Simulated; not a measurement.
C2H4Cu at 11 levels of theory: results, times and hardware

C2H4Cu has 7 atoms, and is taken here with a charge of +1 and with spin multiplicity 1. A run at the CCSD(T)/def2-TZVPPD level (209 basis functions) finished in 9.5 s, on 4 threads of an AMD EPYC 7R43 (Zen 3).

Neighbour distances: Cu–C 2.10 Å, C–C 1.36 Å, C–H 1.09 Å. Single points, run with an electronic-structure code. Each one ran with 4 threads of an AMD EPYC 7R43 (Zen 3).

Method     Basis                        Energy (hartree)  Correlation energy (hartree)  Wall time  Notes
BLYP-D4    def2-TZVPPD (209 functions)  −1718.95911       –                             1.6 s
PBE-D4     def2-TZVPPD (209 functions)  −1718.54155       –                             1.5 s
B97M-V     def2-TZVPPD (209 functions)  −1718.55341       –                             5.5 s
r²SCAN-D4  def2-TZVPPD (209 functions)  −1718.82866       –                             2.7 s
HF         STO-3G (32 functions)        −1697.16341       –                             0.85 s
B3LYP-D4   def2-TZVPPD (209 functions)  −1718.95346       –                             2.0 s
HSE06-D4   def2-TZVPPD (209 functions)  −1718.54580       –                             1.9 s
ωB97M-V    def2-TZVPPD (209 functions)  −1718.76119       –                             5.5 s
B2PLYP     def2-TZVPPD (209 functions)  −1718.54361       –                             5.5 s      11 frozen orbitals
MP2        def2-QZVPPD (358 functions)  −1717.70078       −0.86907                      12 s       11 frozen orbitals
CCSD(T)    def2-TZVPPD (209 functions)  −1717.59927       −0.81109                      9.5 s      11 frozen orbitals

At the same numerical settings on the same kind of machine, ωB97M-V/def2-TZVPPD took about 3.7 times as long as PBE-D4/def2-TZVPPD, B2PLYP/def2-TZVPPD about 3.7 times and CCSD(T)/def2-TZVPPD about 6.3 times. No ratio to PBE-D4/def2-TZVPPD is drawn for MP2/def2-QZVPPD, since the runs differ in settings.

The CCSD(T)/def2-TZVPPD run was launched with:
    dft run in.yaml --threads 4 --pin off --events-out ev --progress --plain --max-ram 9574MiB

Times are wall-clock times, each measured once on a shared host, where other jobs can slow it. The program was a development build of December 2026, and later builds may differ in speed. Unless noted, its times include a search for a lower state from other starts. Results belong to these settings; their convergence is not shown here.
